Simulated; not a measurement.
# GeHCl2 at 12 levels of theory: results, times and hardware

GeHCl2 has 4 atoms, and is taken here with a charge of +1 and with spin multiplicity 1. A run at the CCSDT(Q)/cc-pVDZ level (68 basis functions) needed 5.5 s, on one NVIDIA H100 GPU and 2 threads of an AMD EPYC 7R13 (Zen 3). Every run below took under ten seconds.

Neighbour distances: Ge–Cl 2.15 Å, Ge–H 1.55 Å. Single points, run with an electronic-structure code. Settings: cc-pVDZ (68 functions).

| Method | Energy (hartree) | Correlation energy (hartree) | HOMO–LUMO gap (eV) | Wall time | Hardware | Notes |
| --- | --- | --- | --- | --- | --- | --- |
| BLYP | −2997.74827 | – | – | 1.3 s | 1 thread, AMD EPYC 7R13 (Zen 3) |  |
| PBE | −2997.00363 | – | 1.77 | 1.3 s | 1 thread, AMD EPYC 7R13 (Zen 3) |  |
| r²SCAN | −2997.61484 | – | – | 2.6 s | 1 thread, AMD EPYC 7R13 (Zen 3) |  |
| HF | −2994.64193 | – | – | 2.8 s | 1 thread, AMD EPYC 7R13 (Zen 3) | unrestricted |
| B3LYP | −2997.76109 | – | – | 1.7 s | 1 thread, AMD EPYC 7R13 (Zen 3) |  |
| PBE0 | −2997.12210 | – | 3.79 | 1.7 s | 1 thread, AMD EPYC 7R13 (Zen 3) |  |
| ωB97M-V | −2997.52377 | – | 7.97 | 6.5 s | 1 thread, AMD EPYC 7R13 (Zen 3) |  |
| B2PLYP | −2996.97939 | – | – | 2.7 s | 1 thread, AMD EPYC 7R13 (Zen 3) | 24 frozen orbitals |
| RPA@PBE | −2995.19091 | −0.59568 | – | 2.0 s | 1 thread, AMD EPYC 7R13 (Zen 3) | 24 frozen orbitals |
| CCSD(T) | −2995.03877 | −0.39684 | – | 2.1 s | 1 thread, AMD EPYC 7R13 (Zen 3) | 24 frozen orbitals |
| BCCD(T) | −2995.03883 | −0.39690 | – | 2.1 s | 1 thread, AMD EPYC 7R13 (Zen 3) | 24 frozen orbitals |
| CCSDT(Q) | −2995.04140 | −0.39946 | – | 5.5 s | 1 × NVIDIA H100 + 2 threads, AMD EPYC 7R13 (Zen 3) | 24 frozen orbitals |

At the same numerical settings on the same kind of machine, B2PLYP took about 2.0 times as long as PBE, RPA@PBE about 1.6 times and CCSD(T) about 1.6 times. No ratio to PBE is drawn for CCSDT(Q), since the runs differ in hardware. CCSDT(Q) lies 2.63 millihartree below CCSD(T).

The CCSDT(Q) run was launched with `dft run in.yaml --threads 2 --pin off --events-out ev --progress --plain --max-ram 15360MiB --backend cuda --devices 0, --max-vram 18GiB`.

Each time is the wall time of a single run on a shared host, where other jobs can slow it. Other jobs may have used the GPU too. The program was a development build of December 2026, and later builds may differ in speed. Unless noted, its times include a search for a lower state from other starts. The results hold for the settings shown, and need not be converged.
